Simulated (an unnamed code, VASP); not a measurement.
# W17GaS35: results and run times by method

The system is a supercell of composition W17GaS35 with a charge of +1 per cell. A run at the r²SCANh level (53 atoms, 1×1×1 k mesh) needed 20 min in VASP, on one NVIDIA H100 GPU and 4 MPI ranks on an AMD EPYC 7R13 (Zen 3).

Cell: 53 atoms, edges of 9.381, 9.381 and 12.165 Å, angles of 90°, 90° and 120°, 17.49 Å³ per atom. Single points with forces, stress and fields on a grid, computed with VASP 6.6.1. Settings: a 1×1×1 k mesh; no spin polarisation.

| Method | Basis | Largest force (eV/Å) | Wall time | Hardware | Notes |
| --- | --- | --- | --- | --- | --- |
| PBE | PAW (Ga_d, S, W_sv), 400 eV | 0.010 | 5.7 min | 1 MPI rank, Intel Xeon |  |
| r²SCANh | PAW (Ga_d, S, W_sv), 440 eV | 0.464 | 20 min | 1 × NVIDIA H100 + 4 MPI ranks, AMD EPYC 7R13 (Zen 3) | PRECFOCK = Fast |

No ratio is drawn from the two times, since the runs differ in hardware and settings. The time of r²SCANh includes a first step with PBE, which took 3.0 min. A busy host probably lengthened the run of r²SCANh.

Cell: 53 atoms, edges of 9.381, 9.381 and 12.165 Å, angles of 90°, 90° and 120°, 17.49 Å³ per atom. Its atoms' positions may differ from those above. Single points with forces, computed with the unnamed code. Settings: a 1×1×1 shifted k mesh; no spin polarisation. Each one ran with one NVIDIA H100 GPU and 2 threads of an AMD EPYC 7R13 (Zen 3).

| Method | Basis | Gap (eV) | Largest force (eV/Å) |
| --- | --- | --- | --- |
| LDA | PAW (an earlier set), 420 eV | 0.28 | 0.486 |
| r²SCAN | PAW (an earlier set), 500 eV | 0.35 | 0.356 |

Each step of the r²SCANh run was launched with `mpirun -np 4 vasp_gam > vasp.out`.

Each time is the wall time of a single run on a host shared with other jobs, which makes it rough. Other jobs may have used the GPU too. Gaps lie between the cell's highest filled and lowest empty level on the k mesh. The 1×1×1 mesh is coarse, and a denser one would cost more. Results belong to these settings; their convergence is not shown here.
